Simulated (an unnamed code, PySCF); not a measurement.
# What KT3 and PBE0 cost for C5H7BF2

C5H7BF2 (SMILES FB(F)C1CC2CC21) has 15 atoms, and is taken here as neutral and with spin multiplicity 1. An NMR calculation at the PBE0/pcSseg-1 level (171 basis functions) finished in 19 s in PySCF, on 1 thread of an Arm Neoverse V2.

Neighbour distances: B–F 1.32 Å, C–C 1.50 to 1.55 Å, B–C 1.58 Å, C–H 1.08 to 1.09 Å. NMR calculations, computed with PySCF 2.14.0 (with in-house routines). Settings: density fitting. Each one ran with 1 thread of an Arm Neoverse V2.

| Method | Basis | Mean C shielding (ppm) | Mean H shielding (ppm) | HOMO–LUMO gap (eV) | Wall time | Notes |
| --- | --- | --- | --- | --- | --- | --- |
| KT3 | MINI (47 functions) | 200.7 | 28.87 | 6.77 | 5.9 s |  |
| PBE0 | pcSseg-1 (171 functions) | 168.5 | 30.25 | 7.91 | 19 s | also field gradients |
| ωB97X-D | pcSseg-1 (171 functions) | 169.2 | 30.40 | 11.71 | 24 s |  |

No ratio to KT3/MINI is drawn for PBE0/pcSseg-1 or ωB97X-D/pcSseg-1, since the runs differ in settings.

Another geometry was used too. Neighbour distances: B–F 1.32 Å, C–C 1.50 to 1.56 Å, B–C 1.58 Å, C–H 1.08 to 1.09 Å. Single point, run with the unnamed code. Settings: def2-SVP (147 functions); no search from other starts; r²SCAN-D4 on 4 threads of an Intel Xeon Platinum 8488C (Sapphire Rapids). Result: energy −418.81595 hartree.

The r²SCAN-D4/def2-SVP run was launched with `dft run input.yaml --threads 4 --pin off --max-ram 7830MiB --events-out events.jsonl --progress --plain --runs-dir runs`.

Times are wall-clock times, each measured once on a host shared with other jobs, which makes it rough. The unnamed code was a development build of December 2026. Results belong to these settings; their convergence is not shown here.
